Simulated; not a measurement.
Si2H6O at 2 levels of theory: results, times and hardware

Si2H6O (SMILES [SiH2-][OH+][SiH3]) has 9 atoms, and is taken here as neutral and with spin multiplicity 1. A run at the CCSD(T)/def2-TZVP level (141 basis functions) needed 57 s, on 1 thread of an AMD EPYC (Zen 3). Every run below took under a minute.

Neighbour distances: Si–O 1.75 to 2.00 Å, Si–H 1.49 to 1.54 Å, O–H 0.98 Å. Single point, run with an electronic-structure code. Settings: def2-TZVP (141 functions). CCSD(T) (11 frozen orbitals) took 57 s on 1 thread of an AMD EPYC (Zen 3). Result: energy −656.79134 hartree, correlation energy −0.54741 hartree.

Another geometry was used too. Neighbour distances: Si–O 1.82 Å, Si–H 1.48 to 1.49 Å, O–H 0.97 Å. Single point, run with an electronic-structure code. Settings: def2-TZVPD (180 functions); no search from other starts. PBE0 took 7.2 s on 1 thread of an Intel Xeon at 2.5 GHz (Skylake/Cascade Lake). Result: energy −657.46841 hartree.

The CCSD(T)/def2-TZVP run was launched with:
    dft run input.yaml --threads 1 --pin off --max-ram 2610MiB --events-out events.jsonl --progress --plain --runs-dir runs

Times are wall-clock times, each measured once on a shared host, where other jobs can slow it. The program was a development build of December 2026, and later builds may differ in speed. Unless noted, its times include a search for a lower state from other starts. Results belong to these settings; their convergence is not shown here.
